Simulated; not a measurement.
Ba7Al13 at 2 levels of theory: results, times and hardware

The system is a crystal of composition Ba7Al13. A relaxation of cell and atoms at the r²SCAN level (20 atoms, 6×6×2 k mesh) finished in 77 s, on 6 threads of an Intel Xeon 6975P-C (Granite Rapids). Every run below took under five minutes.

Starting cell: 20 atoms, space group P-3m1, edges of 6.100, 6.100 and 17.269 Å, angles of 90°, 90° and 120°, 27.82 Å³ per atom. Relaxations of cell and atoms, run with an electronic-structure code. Settings: no spin polarisation.

Method  Basis                         k mesh  Relaxed volume (Å³/atom)  Gap (eV)  Wall time  Hardware
PBE     PAW, 420 eV                   3×3×1   26.97                     none      12 s       4 threads, AMD EPYC 7R43 (Zen 3)
r²SCAN  PAW (an earlier set), 500 eV  6×6×2   27.28                     none      77 s       6 threads, Intel Xeon 6975P-C (Granite Rapids)

No ratio is drawn from the two times, since the runs differ in hardware and settings.

The r²SCAN run was launched with:
    dft run input.yaml --threads 6 --pin off --max-ram 14336MiB --backend cpu --events-out ev --progress --plain --runs-dir out

Times are wall-clock times, each measured once on a host shared with other jobs, which makes it rough. The times of the program are those of a development build of December 2026. The results hold for the settings shown, and need not be converged.
